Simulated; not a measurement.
# What PBEsol and HSE06 cost for Cd48PS47

The system is a supercell of composition Cd48PS47 with a charge of −1 per cell. A run at the HSE06 level (96 atoms, 1×1×1 shifted k mesh) needed 2.6 min, on one NVIDIA GB300 GPU and 8 threads of an Arm Neoverse V2. Every run below took under five minutes.

Cell: 96 atoms, edges of 12.371, 14.284 and 13.421 Å, angles of 90°, 24.70 Å³ per atom. Single point with forces, populations and analysis of states, computed with an electronic-structure code. Settings: plane waves to 420 eV with PAW; a 1×1×1 shifted k mesh; no spin polarisation; symmetry off. HSE06 took 2.6 min on one NVIDIA GB300 GPU and 8 threads of an Arm Neoverse V2. Result: gap 2.60 eV, largest force 0.032 eV/Å.

Starting cell: 96 atoms, edges of 12.371, 14.284 and 13.421 Å, angles of 90°, 24.70 Å³ per atom. Its atoms' positions may differ from those above. Relaxation of the atoms, computed with an electronic-structure code. Further output: populations. Settings: plane waves to 420 eV with PAW; a 1×1×1 shifted k mesh; no spin polarisation; symmetry off. PBEsol took 12 s on one NVIDIA GB300 GPU and 8 threads of an Arm Neoverse V2. Result: gap 1.65 eV.

The HSE06 run was launched with `dft run in.yaml --threads 8 --pin off --max-ram 118750MiB --runs-dir r --events-out ev --progress --plain --backend cuda --devices 0,`.

Each time is the wall time of a single run on a shared host, where other jobs can slow it. Other jobs may have used the GPU too. The program was a development build of December 2026, and later builds may differ in speed. Gaps lie between the cell's highest filled and lowest empty level on the k mesh. The results hold for the settings shown, and need not be converged.
